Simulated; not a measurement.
C4H5ClGeSe at 4 levels of theory: results, times and hardware

C4H5ClGeSe (SMILES Clc1cc[se][c]1[GeH3]) has 12 atoms, and is taken here as neutral and with spin multiplicity 1. A run at the CCSD(T)/def2-SVP level (163 basis functions) needed 38 s, on 2 threads of an Intel Xeon 6975P-C (Granite Rapids). Every run below took under a minute.

Neighbour distances include: C–Se 1.86 to 1.87 Å, Ge–C 1.94 Å, C–Cl 1.74 Å, C–C 1.37 to 1.43 Å. Single points, run with an electronic-structure code. Each one ran with 2 threads of an Intel Xeon 6975P-C (Granite Rapids).

Method   Basis                       Energy (hartree)  Correlation energy (hartree)  HOMO–LUMO gap (eV)  Dipole (D)  Wall time  Notes
PBE0     def2-SVPD (226 functions)   −5092.48999       –                             5.72                1.46        10 s       also forces
MP2      def2-TZVPP (332 functions)  −5090.48519       −1.36325                      –                   –           18 s       27 frozen orbitals
CCSD(T)  def2-SVP (163 functions)    −5089.43860       −1.20768                      –                   –           38 s       27 frozen orbitals

No ratio to PBE0/def2-SVPD is drawn for MP2/def2-TZVPP or CCSD(T)/def2-SVP, since the runs differ in settings.

Another geometry was used too. Neighbour distances include: C–Se 1.85 to 1.86 Å, Ge–C 1.94 Å, C–Cl 1.72 Å, C–C 1.36 to 1.41 Å. Single point, computed with an electronic-structure code. Settings: def2-SVP (163 functions); no search from other starts. r²SCAN-D4 took 2.6 s on 2 threads of an Intel Xeon 6975P-C (Granite Rapids). Result: energy −5093.22384 hartree, HOMO–LUMO gap 4.29 eV.

The CCSD(T)/def2-SVP run was launched with:
    dft run input.yaml --threads 2 --pin off --max-ram 5220MiB --events-out events.jsonl --progress --plain --runs-dir runs

Each time is the wall time of a single run on a shared host, where other jobs can slow it. The times of the program are those of a development build of December 2026. Unless noted, its times include a search for a lower state from other starts. The results hold for the settings shown, and need not be converged.
